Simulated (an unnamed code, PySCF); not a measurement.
# The cost of calculations on MgNH2Cl

MgNH2Cl has 5 atoms, and is taken here with a charge of +1 and with spin multiplicity 2. A run at the CCSD(T)/def2-SVPD level (84 basis functions) needed 53 s in the unnamed code, on 1 thread of an Arm Neoverse V1.

Neighbour distances: Mg–Cl 2.18 Å, Mg–N 1.87 Å, N–H 1.01 Å. Single points, computed with the unnamed code. Settings: def2-SVPD (84 functions); unrestricted. Each run used 1 thread of an Arm Neoverse V1.

| Method | Energy (hartree) | Correlation energy (hartree) | Wall time | Notes |
| --- | --- | --- | --- | --- |
| BLYP | −715.74057 | – | 23 s |  |
| PBE | −715.37041 | – | 21 s |  |
| r²SCAN | −715.66794 | – | 35 s |  |
| HF | −714.29461 | – | 2.6 s |  |
| B3LYP | −715.78460 | – | 22 s |  |
| HSE06 | −715.41060 | – | 23 s |  |
| ωB97M-V | −715.69028 | – | 2.0 min |  |
| B2PLYP | −715.44076 | – | 14 s | 7 frozen orbitals |
| MP2 | −714.61121 | −0.31660 | 3.9 s | 7 frozen orbitals |
| RPA@PBE | −714.82501 | −0.59911 | 29 s | 7 frozen orbitals |
| CCSD(T) | −714.64986 | −0.35525 | 53 s | 7 frozen orbitals |

No ratio to PBE is drawn for the higher levels, because of different settings or searches for a lower state. MP2 gives 89 % of the correlation energy of CCSD(T).

The geometry is the same as above. Single points, run with PySCF 2.14.0. Settings: unrestricted.

| Method | Basis | Energy (hartree) | Correlation energy (hartree) | Notes |
| --- | --- | --- | --- | --- |
| PBE | def2-SVPD (84 functions) | −715.37041 | – |  |
| r²SCAN | def2-SVPD (84 functions) | −715.66793 | – |  |
| B3LYP | aug-cc-pVDZ (95 functions) | −716.04251 | – |  |
| CCSD(T) | def2-SVPD (84 functions) | −714.64986 | −0.35525 | 7 frozen orbitals |

The CCSD(T)/def2-SVPD (unnamed code) run was launched with `dft run run.yaml --threads 1 --pin off --max-ram 2610MiB --events-out events.jsonl --progress --plain --runs-dir runs`.

Each time is the wall time of a single run on a host shared with other jobs, which makes it rough. The unnamed code was a development build of December 2026, and later builds may differ in speed. Unless noted, its times include a search for a lower state from other starts. The results hold for the settings shown, and need not be converged.
